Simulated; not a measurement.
How long does MP2 take for Ge6H8?

Ge6H8 has 14 atoms, and is taken here as neutral and with spin multiplicity 1. A run at the MP2/def2-SVP level (232 basis functions) finished in 18 s, on 4 threads of an Intel Xeon Platinum 8259CL (Cascade Lake), building on an earlier run. Every run below took under a minute.

Neighbour distances: Ge–Ge 2.43 to 2.66 Å, Ge–H 1.54 to 1.60 Å. Single points, run with an electronic-structure code. Settings: no search from other starts; started from an earlier run. Each one ran with 4 threads of an Intel Xeon Platinum 8259CL (Cascade Lake).

Method     Basis                      Energy (hartree)  Correlation energy (hartree)  HOMO–LUMO gap (eV)  Dipole (D)  Wall time  Notes
LDA        def2-TZVP (336 functions)  −12447.86603      –                             2.23                –           6.0 s
PBE-D4     def2-TZVP (336 functions)  −12464.97233      –                             2.25                0.60        12 s       also forces
B97M-V     def2-TZVP (336 functions)  −12464.50025      –                             2.46                –           27 s
r²SCAN-D4  def2-TZVP (336 functions)  −12466.79296      –                             2.44                –           17 s
PBE0-D4    def2-TZVP (336 functions)  −12465.28597      –                             3.56                –           36 s
MP2        def2-SVP (232 functions)   −12456.60783      −1.38899                      –                   –           18 s       54 frozen orbitals

No ratio to PBE-D4/def2-TZVP is drawn for the higher levels, since the runs differ in settings.

The MP2/def2-SVP run was launched with:
    dft run in.yaml --threads 4 --pin off --events-out ev --progress --plain --max-ram 8704MiB

Each time is the wall time of a single run on a shared host, where other jobs can slow it. The program was a development build of December 2026, and later builds may differ in speed. Results belong to these settings; their convergence is not shown here.
